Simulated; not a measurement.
# How long does CCSD(T) take for C3H7NS?

C3H7NS (SMILES CN=C(C)S) has 12 atoms, and is taken here as neutral and with spin multiplicity 1. A run at the CCSD(T)/def2-TZVPP level (264 basis functions) finished in 3.0 min, on 4 threads of an Arm Neoverse V1. Every run below took under five minutes.

Neighbour distances include: C–S 1.76 Å, C–N 1.26 to 1.44 Å, C–C 1.50 Å, S–H 1.34 Å. Single points, computed with an electronic-structure code. Each one ran with 4 threads of an Arm Neoverse V1.

| Method | Basis | Energy (hartree) | Correlation energy (hartree) | HOMO–LUMO gap (eV) | Dipole (D) | Wall time | Notes |
| --- | --- | --- | --- | --- | --- | --- | --- |
| PBE-D4 | def2-TZVPP (264 functions) | −571.14881 | – | 4.63 | 1.74 | 2.5 s | also forces |
| r²SCAN-D4 | def2-TZVPP (264 functions) | −571.40839 | – | 5.04 | 1.79 | 5.0 s | also forces |
| PBE0-D4 | def2-TZVPP (264 functions) | −571.19644 | – | 6.79 | – | 3.1 s |  |
| ωB97M-V | def2-TZVPP (264 functions) | −571.43021 | – | 11.12 | 1.85 | 12 s | also forces |
| ωB97X-V | def2-TZVPP (264 functions) | −571.42444 | – | 11.34 | – | 8.0 s |  |
| B2PLYP | def2-TZVPP (264 functions) | −571.25480 | – | – | – | 6.0 s | 9 frozen orbitals |
| MP2 | def2-QZVPP (508 functions) | −570.68799 | −0.95390 | – | – | 26 s | 9 frozen orbitals |
| CCSD(T) | def2-TZVPP (264 functions) | −570.69572 | −0.98089 | – | – | 3.0 min | 9 frozen orbitals |

On like hardware and at like settings, r²SCAN-D4/def2-TZVPP took about 2.0 times as long as PBE-D4/def2-TZVPP, and ωB97M-V/def2-TZVPP about 4.6 times. No ratio to PBE-D4/def2-TZVPP is drawn for the other higher levels, since the runs differ in settings.

The CCSD(T)/def2-TZVPP run was launched with `dft run in.yaml --threads 4 --pin off --events-out ev --progress --plain --max-ram 10444MiB`.

Times are wall-clock times, each measured once on a shared host, where other jobs can slow it. The program was a development build of December 2026, and later builds may differ in speed. Unless noted, its times include a search for a lower state from other starts. The results hold for the settings shown, and need not be converged.
